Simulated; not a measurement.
GaAlBSiNH7F at 8 levels of theory: results, times and hardware

GaAlBSiNH7F has 13 atoms, and is taken here with a charge of +1 and with spin multiplicity 2. A run at the CCSD(T)/def2-TZVPP level (323 basis functions) finished in 39 s, on one NVIDIA H100 GPU and 2 threads of an AMD EPYC 7R13 (Zen 3). Every run below took under a minute.

Neighbour distances include: Ga–Al 2.49 Å, Al–F 1.65 Å, Si–N 1.73 Å, Al–N 1.83 Å. Single points, run with an electronic-structure code. Settings: unrestricted. Each run used one NVIDIA H100 GPU and 2 threads of an AMD EPYC 7R13 (Zen 3).

Method     Basis                       Energy (hartree)  Correlation energy (hartree)  Wall time  Notes
PBE-D4     def2-TZVPP (323 functions)  −2639.55111       –                             6.5 s
r²SCAN-D4  def2-TZVPP (323 functions)  −2640.18401       –                             9.0 s
B3LYP-D4   def2-TZVPP (323 functions)  −2640.45559       –                             5.0 s
PBE0-D4    def2-TZVPP (323 functions)  −2639.64594       –                             7.5 s
ωB97M-V    def2-TZVPP (323 functions)  −2640.11149       –                             7.0 s
B2PLYP     def2-TZVPP (323 functions)  −2639.60171       –                             6.5 s      22 frozen orbitals
MP2        def2-QZVPP (610 functions)  −2638.01475       −1.27041                      15 s       22 frozen orbitals
CCSD(T)    def2-TZVPP (323 functions)  −2637.72628       −1.04892                      39 s       22 frozen orbitals

No ratio to PBE-D4/def2-TZVPP is drawn for the higher levels, because of different settings or searches for a lower state.

The CCSD(T)/def2-TZVPP run was launched with:
    dft run in.yaml --threads 2 --pin off --events-out ev --progress --plain --max-ram 32768MiB --backend cuda --devices 0, --max-vram 18GiB

Times are wall-clock times, each measured once on a host shared with other jobs, which makes it rough. Other jobs may have used the GPU too. The program was a development build of December 2026, and later builds may differ in speed. Unless noted, its times include a search for a lower state from other starts. Results belong to these settings; their convergence is not shown here.
